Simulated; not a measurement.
How long does HSE06 take for BaSn3S4?

The system is a crystal of composition BaSn3S4. A run at the HSE06 level (8 atoms, 4×4×2 k mesh) finished in 3.4 min, on 4 threads of an Arm Neoverse V1. Every run below took under five minutes.

Cell: 8 atoms, space group Pm, edges of 4.484, 4.088 and 11.507 Å, angles of 90°, 91.4° and 90°, 26.36 Å³ per atom. Single points with forces, stress and bands on a path, run with an electronic-structure code. Settings: no spin polarisation. Each run used 4 threads of an Arm Neoverse V1.

Method  Basis        k mesh  Gap (eV)  Pressure (GPa)  Largest force (eV/Å)  Wall time  Notes
PBE     PAW, 420 eV  6×6×2   0.85      1.8             0.196                 24 s       also fields on a grid
r²SCAN  PAW, 500 eV  6×6×2   1.04      0.9             0.026                 22 s       also fields on a grid
HSE06   PAW, 420 eV  4×4×2   1.28      0.4             0.109                 3.4 min
PBE0    PAW, 420 eV  4×4×2   1.88      0.4             0.124                 3.7 min

No ratio to PBE is drawn for r²SCAN, HSE06 or PBE0, since the runs differ in settings.

Starting cell: 8 atoms, space group Pm, edges of 4.449, 4.205 and 11.746 Å, angles of 90°, 90.5° and 90°, 27.47 Å³ per atom. Relaxations of cell and atoms, computed with an electronic-structure code. Settings: a 6×6×2 k mesh; no spin polarisation.

Method      Basis        Relaxed volume (Å³/atom)  Gap (eV)  Wall time  Hardware                    Notes
PBE-D3(BJ)  PAW, 420 eV  25.87                     0.80      77 s       4 threads, Arm Neoverse V1  also fields on a grid
r²SCAN      PAW, 500 eV  27.08                     1.09      4.2 min    2 threads, Arm Neoverse V1

No cost ratio is given, since the runs differ in hardware and settings.

The HSE06 run was launched with:
    dft run input.yaml --threads 4 --pin off --max-ram 5529MiB --backend cpu --events-out ev --progress --plain --runs-dir out

Times are wall-clock times, each measured once on a shared host, where other jobs can slow it. The program was a development build of December 2026, and later builds may differ in speed. Gaps are read on the k mesh, which can miss the band edges. Results belong to these settings; their convergence is not shown here.
